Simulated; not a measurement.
# CH3AlClSi: results and run times by method

CH3AlClSi has 7 atoms, and is taken here with a charge of +1 and with spin multiplicity 1. A run at the CCSD(T)/def2-TZVPP level (199 basis functions) needed 37 s, on 2 threads of an Arm Neoverse V2. Every run below took under a minute.

Neighbour distances include: Si–Cl 2.39 Å, Si–C 1.66 Å, Al–C 2.07 Å, Cl–H 1.30 Å. Single points, run with an electronic-structure code. Settings: def2-TZVPP (199 functions). Hardware for each run: 2 threads of an Arm Neoverse V2.
- PBE-D4: 2.0 s; energy −1031.20342 hartree
- r²SCAN-D4: 4.3 s; energy −1031.60355 hartree
- B3LYP-D4: 2.7 s; energy −1031.78753 hartree
- PBE0-D4: 3.0 s; energy −1031.28148 hartree, HOMO–LUMO gap 3.57 eV
- ωB97M-V: 9.0 s; energy −1031.63768 hartree
- CCSD(T) (16 frozen orbitals): 37 s; energy −1030.25529 hartree, correlation energy −0.60070 hartree

At the same numerical settings on the same kind of machine, r²SCAN-D4 took about 2.2 times as long as PBE-D4, ωB97M-V about 4.6 times and CCSD(T) about 19 times.

The CCSD(T) run was launched with `dft run in.yaml --threads 2 --pin off --events-out ev --progress --plain --max-ram 4352MiB`.

Each time is the wall time of a single run on a shared host, where other jobs can slow it. The program was a development build of December 2026, and later builds may differ in speed. Unless noted, its times include a search for a lower state from other starts. The results hold for the settings shown, and need not be converged.
